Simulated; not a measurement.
C4H12HfO4: results and run times by method

C4H12HfO4 has 21 atoms, and is taken here as neutral and with spin multiplicity 1. A run at the CCSD(T)/def2-TZVPP level needed 41 s, on one NVIDIA H100 GPU and 4 threads of an AMD EPYC 7R13 (Zen 3). Every run below took under a minute.

Neighbour distances include: Hf–O 1.93 Å, C–O 1.40 Å, C–C 1.53 Å, O–H 0.95 Å. Single points, run with an electronic-structure code. Settings: def2-TZVPP; core potential. Hardware for each run: one NVIDIA H100 GPU and 4 threads of an AMD EPYC 7R13 (Zen 3).

Method     Energy (hartree)  Dipole (D)  Wall time  Notes
PBE-D4     −508.54130        0.09        2.3 s      also forces
r²SCAN-D4  −508.83530        0.08        2.3 s      also forces
B3LYP-D4   −509.10550        0.07        2.1 s      also forces
PBE0-D4    −508.53019        0.09        2.2 s      also forces
ωB97M-V    −508.79609        0.13        3.8 s      also forces
PBE-QIDH   −508.38332        –           3.1 s
MP2        −507.86886        –           2.4 s
CCSD(T)    −507.98670        –           41 s

No ratio to PBE-D4 is drawn for the higher levels, because of different settings or a GPU on a shared host.

Each time is the wall time of a single run on a host shared with other jobs, which makes it rough. Other jobs may have used the GPU too. The times of the program are those of a development build of December 2026. Unless noted, its times include a search for a lower state from other starts. The results hold for the settings shown, and need not be converged.
